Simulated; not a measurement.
The cost of calculations on Li6Al

Li6Al has 7 atoms, and is taken here with a charge of +1 and with spin multiplicity 3, which need not be its ground state. A run at the PBE0-D4/def2-TZVP level (121 basis functions) needed 4.9 s, on 4 threads of an Arm Neoverse V2.

Neighbour distances: Li–Al 2.59 to 2.65 Å, Li–Li 2.97 to 3.18 Å. Single points, run with an electronic-structure code. Settings: def2-TZVP (121 functions); unrestricted; no search from other starts. Each run used 4 threads of an Arm Neoverse V2.

Method     Energy (hartree)  Wall time  Notes
PBE-D4     −287.11555        3.2 s      started from an earlier run
r²SCAN-D4  −287.32640        6.5 s      started from an earlier run
PBE0-D4    −287.16008        4.9 s

No ratio to PBE-D4 is drawn for r²SCAN-D4 or PBE0-D4, because of different settings or a start from an earlier run.

The PBE0-D4 run was launched with:
    dft run in.yaml --threads 4 --pin off --events-out ev --progress --plain --max-ram 3916MiB

Each time is the wall time of a single run on a shared host, where other jobs can slow it. The times of the program are those of a development build of December 2026. The results hold for the settings shown, and need not be converged.
